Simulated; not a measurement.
# B6Si2: results and run times by method

B6Si2 has 8 atoms, and is taken here with a charge of −1 and with spin multiplicity 2. A run at the PBE0-D4/def2-TZVPD level (308 basis functions) finished in 46 s, on 4 threads of an Arm Neoverse V2, building on an earlier run.

Neighbour distances: B–Si 1.91 to 2.08 Å, B–B 1.55 to 1.57 Å. Single points, computed with an electronic-structure code. Settings: unrestricted; no search from other starts. Each run used 4 threads of an Arm Neoverse V2.
- PBE-D4 (def2-TZVPD, 308 functions; started from an earlier run; also forces): 19 s; energy −727.36892 hartree
- r²SCAN-D4 (def2-TZVPD, 308 functions; started from an earlier run): 41 s; energy −727.73917 hartree
- HF (STO-3G, 48 functions): 0.40 s; energy −716.80122 hartree
- PBE0-D4 (def2-TZVPD, 308 functions; started from an earlier run): 46 s; energy −727.42797 hartree
- r²SCANh-D4 (def2-TZVPD, 308 functions; started from an earlier run): 70 s; energy −727.72648 hartree
- ωB97M-V (def2-TZVPD, 308 functions; started from an earlier run): 1.8 min; energy −727.74844 hartree

No ratio to PBE-D4/def2-TZVPD is drawn for the higher levels, since the runs differ in settings. The highest filled level lies above zero in at least one run, where the extra charge is then held only by the finite basis. ⟨S²⟩ of the unrestricted determinant reaches 2.66, against 0.75 for a pure spin state.

The PBE0-D4/def2-TZVPD run was launched with `dft run in.yaml --threads 4 --pin off --events-out ev --progress --plain --max-ram 4787MiB`.

Times are wall-clock times, each measured once on a host shared with other jobs, which makes it rough. The times of the program are those of a development build of December 2026. Results belong to these settings; their convergence is not shown here.
